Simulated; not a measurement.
# Timings for CCl4O3Zn: PBE, RPA@PBE and more

CCl4O3Zn has 9 atoms, and is taken here with a charge of −4 and with spin multiplicity 1. A run at the RPA@PBE/def2-SVPD level (231 basis functions) took 14 s, on 4 threads of an Intel Xeon at 2.5 GHz, building on an earlier run. Every run below took under a minute.

Neighbour distances: Zn–Cl 2.33 Å, Zn–O 2.01 Å, Zn–C 2.41 Å, C–O 1.25 to 1.32 Å. No bond of normal length joins CCl2O3Zn, Cl and Cl, which come within 16.04 Å. Single points, run with an electronic-structure code. Settings: no search from other starts. Hardware for each run: 4 threads of an Intel Xeon at 2.5 GHz.

| Method | Basis | Energy (hartree) | Correlation energy (hartree) | HOMO–LUMO gap (eV) | Wall time | Notes |
| --- | --- | --- | --- | --- | --- | --- |
| PBE-D4 | def2-SVPD (231 functions) | −3881.94848 | – | 2.91 | 4.7 s | started from an earlier run |
| r²SCAN-D4 | def2-TZVPD (392 functions) | −3884.10581 | – | 3.06 | 23 s | started from an earlier run; also forces |
| HF | STO-3G (74 functions) | −3833.94988 | – | 10.19 | 4.6 s |  |
| B3LYP-D4 | def2-TZVPD (392 functions) | −3884.49692 | – | 3.85 | 27 s | started from an earlier run |
| PBE0-D4 | def2-SVPD (231 functions) | −3882.11128 | – | 5.06 | 11 s | started from an earlier run |
| PBE-QIDH | def2-TZVPD (392 functions) | −3882.58014 | – | – | 39 s | 33 frozen orbitals; started from an earlier run |
| MP2 | def2-SVPD (231 functions) | −3879.09353 | −1.63396 | – | 13 s | 33 frozen orbitals; started from an earlier run |
| RPA@PBE | def2-SVPD (231 functions) | −3879.75357 | −2.39990 | – | 14 s | 33 frozen orbitals; started from an earlier run |

No ratio to PBE-D4/def2-SVPD is drawn for the higher levels, because of different settings or a start from an earlier run. The highest filled level lies above zero in at least one run, where the extra charge is then held only by the finite basis.

The RPA@PBE/def2-SVPD run was launched with `dft run in.yaml --threads 4 --pin off --events-out ev --progress --plain --max-ram 4787MiB`.

Times are wall-clock times, each measured once on a host shared with other jobs, which makes it rough. The times of the program are those of a development build of December 2026. The results hold for the settings shown, and need not be converged.
